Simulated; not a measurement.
# Sc3BN4: results and run times by method

The system is a crystal of composition Sc3BN4. A run at the HSE06 level (8 atoms, 4×4×4 k mesh) took 2.2 min, on 4 threads of an Arm Neoverse V2.

Cell: 8 atoms, space group Cm, edges of 6.061, 6.061 and 6.372 Å, angles of 124.1°, 124.1° and 35.2°, 13.63 Å³ per atom. Single points with forces, stress and bands on a path, computed with an electronic-structure code. Settings: no spin polarisation. Each run used 4 threads of an Arm Neoverse V2.

| Method | Basis | k mesh | Gap (eV) | Pressure (GPa) | Largest force (eV/Å) | Wall time | Notes |
| --- | --- | --- | --- | --- | --- | --- | --- |
| PBE | PAW, 420 eV | 8×8×6 | 1.96 | 1.9 | 0.334 | 13 s |  |
| r²SCAN | PAW, 500 eV | 8×8×6 | 2.27 | 0.0 | 0.005 | 24 s | also fields on a grid |
| HSE06 | PAW, 420 eV | 4×4×4 | 3.09 | −0.8 | 0.249 | 2.2 min |  |
| PBE0 | PAW, 420 eV | 4×4×4 | 3.82 | −0.8 | 0.255 | 2.1 min | also fields on a grid |

No ratio to PBE is drawn for r²SCAN, HSE06 or PBE0, since the runs differ in settings.

Starting cell: 8 atoms, space group Cm, edges of 6.100, 6.100 and 6.398 Å, angles of 124°, 124° and 35.1°, 13.86 Å³ per atom. Relaxation of cell and atoms, run with an electronic-structure code. Further output: fields on a grid. Settings: plane waves to 500 eV with PAW; a 6×6×4 k mesh; no spin polarisation. r²SCAN took 57 s on 4 threads of an Arm Neoverse V2. Result: relaxed volume 13.63 Å³/atom, gap 2.30 eV.

The HSE06 run was launched with `dft run input.yaml --threads 4 --pin off --max-ram 6451MiB --backend cpu --events-out ev --progress --plain --runs-dir out`.

Times are wall-clock times, each measured once on a shared host, where other jobs can slow it. The program was a development build of December 2026, and later builds may differ in speed. Gaps are read on the k mesh, which can miss the band edges. The results hold for the settings shown, and need not be converged.
